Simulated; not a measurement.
# How long does CCSD(T) take for Be2Te2?

Be2Te2 has 4 atoms, and is taken here with a charge of −1 and with spin multiplicity 4, which need not be its ground state. A run at the CCSD(T)/def2-SVPD level (94 basis functions) took 30 s, on 2 threads of an Intel Xeon Platinum 8259CL (Cascade Lake), building on an earlier run. Every run below took under a minute.

Neighbour distances: Te–Te 3.42 Å, Be–Te 2.38 Å. Single points, run with an electronic-structure code. Settings: unrestricted; no search from other starts; core potential; started from an earlier run. Each run used 2 threads of an Intel Xeon Platinum 8259CL (Cascade Lake).

| Method | Basis | Energy (hartree) | Correlation energy (hartree) | Wall time | Notes |
| --- | --- | --- | --- | --- | --- |
| PBE-D4 | def2-TZVPD (162 functions) | −565.55992 | – | 7.5 s |  |
| revPBE-D4 | def2-TZVPD (162 functions) | −565.72592 | – | 6.5 s |  |
| r²SCAN-D4 | def2-TZVPD (162 functions) | −565.82733 | – | 12 s |  |
| CAM-B3LYP-D4 | def2-TZVPD (162 functions) | −565.57856 | – | 15 s |  |
| HSE06-D4 | def2-TZVPD (162 functions) | −565.60088 | – | 11 s |  |
| PBE0-D4 | def2-TZVPD (162 functions) | −565.60674 | – | 10 s |  |
| PBE-QIDH | def2-TZVPD (162 functions) | −565.27899 | – | 15 s | 8 frozen orbitals |
| MP2 | def2-TZVPD (162 functions) | −564.40802 | −1.04094 | 9.5 s | 8 frozen orbitals |
| RPA@PBE | def2-TZVPD (162 functions) | −564.73605 | −1.40802 | 13 s | 8 frozen orbitals |
| CCSD(T) | def2-SVPD (94 functions) | −563.63881 | −0.32126 | 30 s | 8 frozen orbitals |

No ratio to PBE-D4/def2-TZVPD is drawn for the higher levels, because of different settings or a start from an earlier run. The highest filled level lies above zero in at least one run, where the extra charge is then held only by the finite basis.

The CCSD(T)/def2-SVPD run was launched with `dft run in.yaml --threads 2 --pin off --events-out ev --progress --plain --max-ram 4352MiB`.

Each time is the wall time of a single run on a host shared with other jobs, which makes it rough. The times of the program are those of a development build of December 2026. Results belong to these settings; their convergence is not shown here.
